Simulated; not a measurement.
# The cost of calculations on CH9AsGe

CH9AsGe has 12 atoms, and is taken here as neutral and with spin multiplicity 1. A run at the CCSD(T)/def2-TZVPP level (253 basis functions) needed 2.5 min, on 8 threads of an Arm Neoverse V2. Every run below took under five minutes.

Neighbour distances include: Ge–As 2.86 Å, Ge–C 1.96 Å, As–H 1.52 to 1.78 Å, Ge–H 1.54 to 1.87 Å. The geometry comes from a search for a transition state. Single points, computed with an electronic-structure code. Hardware for each run: 8 threads of an Arm Neoverse V2.

| Method | Basis | Energy (hartree) | Correlation energy (hartree) | HOMO–LUMO gap (eV) | Wall time | Notes |
| --- | --- | --- | --- | --- | --- | --- |
| LDA | def2-TZVPP (253 functions) | −4349.41298 | – | – | 0.85 s |  |
| PBE-D4 | def2-TZVPP (253 functions) | −4355.59090 | – | – | 1.4 s |  |
| B97M-V | def2-TZVPP (253 functions) | −4355.50508 | – | – | 6.5 s |  |
| r²SCAN-D4 | def2-TZVPP (253 functions) | −4356.25766 | – | – | 3.0 s |  |
| HF | STO-3G (50 functions) | −4303.48570 | – | – | 0.15 s |  |
| B3LYP-D4 | def2-TZVPP (253 functions) | −4356.41612 | – | – | 1.9 s |  |
| PBE0-D4 | def2-TZVPP (253 functions) | −4355.71589 | – | 5.03 | 2.2 s |  |
| ωB97M-V | def2-TZVPP (253 functions) | −4355.99410 | – | – | 6.0 s |  |
| B2PLYP | def2-TZVPP (253 functions) | −4355.50277 | – | – | 3.9 s | 19 frozen orbitals |
| MP2 | def2-QZVPP (505 functions) | −4353.96851 | −1.34175 | – | 19 s | 19 frozen orbitals |
| RPA@PBE | def2-TZVPP (253 functions) | −4353.76351 | −1.29112 | – | 3.3 s | 19 frozen orbitals |
| CCSD(T) | def2-TZVPP (253 functions) | −4353.38900 | −0.85189 | – | 2.5 min | 19 frozen orbitals |

At the same numerical settings on the same kind of machine, B2PLYP/def2-TZVPP took about 2.8 times as long as PBE-D4/def2-TZVPP, RPA@PBE/def2-TZVPP about 2.3 times and CCSD(T)/def2-TZVPP about 110 times. No ratio to PBE-D4/def2-TZVPP is drawn for MP2/def2-QZVPP, since the runs differ in settings.

The CCSD(T)/def2-TZVPP run was launched with `dft run in.yaml --threads 8 --pin off --events-out ev --progress --plain --max-ram 19148MiB`.

Times are wall-clock times, each measured once on a shared host, where other jobs can slow it. The program was a development build of December 2026, and later builds may differ in speed. Unless noted, its times include a search for a lower state from other starts. The results hold for the settings shown, and need not be converged.
